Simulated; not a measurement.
# The cost of calculations on BeB48N48

The system is a supercell of composition BeB48N48 with a charge of +2 per cell. A run at the HSE06 level (97 atoms, 1×1×1 shifted k mesh) finished in 11 s, on one NVIDIA GB200 GPU and 8 threads of an Arm Neoverse V2.

Cell: 97 atoms, edges of 7.623, 8.802 and 8.407 Å, angles of 90°, 5.82 Å³ per atom. Single point with forces, populations and analysis of states, computed with an electronic-structure code. Settings: plane waves to 420 eV with PAW; a 1×1×1 shifted k mesh; no spin polarisation; symmetry off. HSE06 took 11 s on one NVIDIA GB200 GPU and 8 threads of an Arm Neoverse V2. Result: gap 7.49 eV, largest force 0.213 eV/Å.

Starting cell: 97 atoms, edges of 7.623, 8.802 and 8.407 Å, angles of 90°, 5.82 Å³ per atom. Its atoms' positions may differ from those above. Relaxation of the atoms, computed with an electronic-structure code. Further output: populations. Settings: plane waves to 420 eV with PAW; a 1×1×1 shifted k mesh; no spin polarisation; symmetry off. PBEsol took 4.6 s on one NVIDIA GB200 GPU and 8 threads of an Arm Neoverse V2. Result: gap 5.87 eV.

The HSE06 run was launched with `dft run in.yaml --threads 8 --pin off --max-ram 118750MiB --runs-dir r --events-out ev --progress --plain --backend cuda --devices 0, --max-vram 170GiB`.

Times are wall-clock times, each measured once on a shared host, where other jobs can slow it. Other jobs may have used the GPU too. The times of the program are those of a development build of December 2026. Gaps lie between the cell's highest filled and lowest empty level on the k mesh. The 1×1×1 mesh is coarse, and a denser one would cost more. Results belong to these settings; their convergence is not shown here.
